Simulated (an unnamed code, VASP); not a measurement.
# What r²SCAN cost for CeSi

The system is a crystal of composition CeSi. A relaxation of cell and atoms at the r²SCAN level (8 atoms, 2×5×3 k mesh) finished in 2.3 min in the unnamed code, on 1 thread of an Intel Xeon 6975P-C (Granite Rapids).

Starting cell: 8 atoms, space group Pnma, edges of 8.302, 3.956 and 5.953 Å, angles of 90°, 24.44 Å³ per atom. Relaxation of cell and atoms, computed with the unnamed code. Further output: fields on a grid. Settings: plane waves to 500 eV with PAW; a 2×5×3 k mesh; no spin polarisation. r²SCAN took 2.3 min on 1 thread of an Intel Xeon 6975P-C (Granite Rapids). Result: relaxed volume 23.04 Å³/atom, no gap.

Another cell: 8 atoms, space group Pnma, edges of 8.300, 3.955 and 5.952 Å, angles of 90°, 24.42 Å³ per atom. Single point with forces, stress, populations and fields on a grid, run with VASP 6.6.1. Settings: plane waves to 520 eV with PAW (Ce, Si); a 4×7×5 k mesh; spin-polarised; PBE. Result: no gap, pressure −3.1 GPa, largest force 0.101 eV/Å, net moment 3.90 μB.

The r²SCAN run was launched with `dft run input.yaml --threads 1 --pin off --max-ram 2560MiB --backend cpu --events-out ev --progress --plain --runs-dir out`.

Times are wall-clock times, each measured once on a host shared with other jobs, which makes it rough. The unnamed code was a development build of December 2026, and later builds may differ in speed. Some runs may not have reached the lowest state. The results hold for the settings shown, and need not be converged.
